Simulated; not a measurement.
Timings for C3H9AlF3OP: PBE, CCSD(T) and more

C3H9AlF3OP has 18 atoms, and is taken here as neutral and with spin multiplicity 1. A run at the CCSD(T)/def2-SVP level (179 basis functions) finished in 3.1 min, on 4 threads of an Intel Xeon at 2.5 GHz, building on an earlier run.

Neighbour distances include: P–O 1.56 Å, Al–F 1.68 to 1.72 Å, Al–O 1.86 Å, C–P 1.81 Å. Single points, run with an electronic-structure code. Settings: no search from other starts. Hardware for each run: 4 threads of an Intel Xeon at 2.5 GHz.

Method     Basis                      Energy (hartree)  Correlation energy (hartree)  HOMO–LUMO gap (eV)  Dipole (D)  Wall time  Notes
PBE-D4     def2-TZVP (345 functions)  −1078.05133       –                             6.75                –           11 s       started from an earlier run
revPBE-D4  def2-TZVP (345 functions)  −1078.61736       –                             6.75                –           11 s       started from an earlier run
r²SCAN-D4  def2-TZVP (345 functions)  −1078.59864       –                             7.67                –           18 s       started from an earlier run
HF         STO-3G (62 functions)      −1061.48836       –                             18.36               –           1.2 s
PBE0-D4    def2-TZVP (345 functions)  −1078.12487       –                             9.44                10.21       31 s       started from an earlier run; also forces
PBE-QIDH   def2-TZVP (345 functions)  −1077.88020       –                             –                   –           36 s       17 frozen orbitals; started from an earlier run
MP2        def2-TZVP (345 functions)  −1077.01380       −1.73146                      –                   –           30 s       17 frozen orbitals; started from an earlier run
RPA@PBE    def2-TZVP (345 functions)  −1077.88256       −2.71204                      –                   –           33 s       17 frozen orbitals; started from an earlier run
CCSD(T)    def2-SVP (179 functions)   −1075.91401       −1.45662                      –                   –           3.1 min    17 frozen orbitals; started from an earlier run

No ratio to PBE-D4/def2-TZVP is drawn for the higher levels, because of different settings or a start from an earlier run.

The CCSD(T)/def2-SVP run was launched with:
    dft run in.yaml --threads 4 --pin off --events-out ev --progress --plain --max-ram 4787MiB

Times are wall-clock times, each measured once on a shared host, where other jobs can slow it. The program was a development build of December 2026, and later builds may differ in speed. The results hold for the settings shown, and need not be converged.
